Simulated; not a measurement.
# The cost of calculations on Si2HBrCl

Si2HBrCl (SMILES [SiH]=[Si](Cl)Br) has 5 atoms, and is taken here as neutral and with spin multiplicity 2. A run at the r²SCAN-D4/def2-SVP level (91 basis functions) needed 2.2 s, on 2 threads of an Intel Xeon 6975P-C (Granite Rapids).

Neighbour distances: Si–Br 2.29 Å, Si–Cl 2.07 Å, Si–Si 2.22 Å, Si–H 1.51 Å. Single points, run with an electronic-structure code. Settings: unrestricted. Hardware for each run: 2 threads of an Intel Xeon 6975P-C (Granite Rapids).
- r²SCAN-D4 (def2-SVP, 91 functions; no search from other starts): 2.2 s; energy −3613.22734 hartree
- HF (STO-3G, 46 functions): 1.2 s; energy −3571.02967 hartree

No ratio is drawn from the two times, since the runs differ in settings.

The r²SCAN-D4/def2-SVP run was launched with `dft run input.yaml --threads 2 --pin off --max-ram 4350MiB --events-out events.jsonl --progress --plain --runs-dir runs`.

Each time is the wall time of a single run on a shared host, where other jobs can slow it. The program was a development build of December 2026, and later builds may differ in speed. Unless noted, its times include a search for a lower state from other starts. Results belong to these settings; their convergence is not shown here.
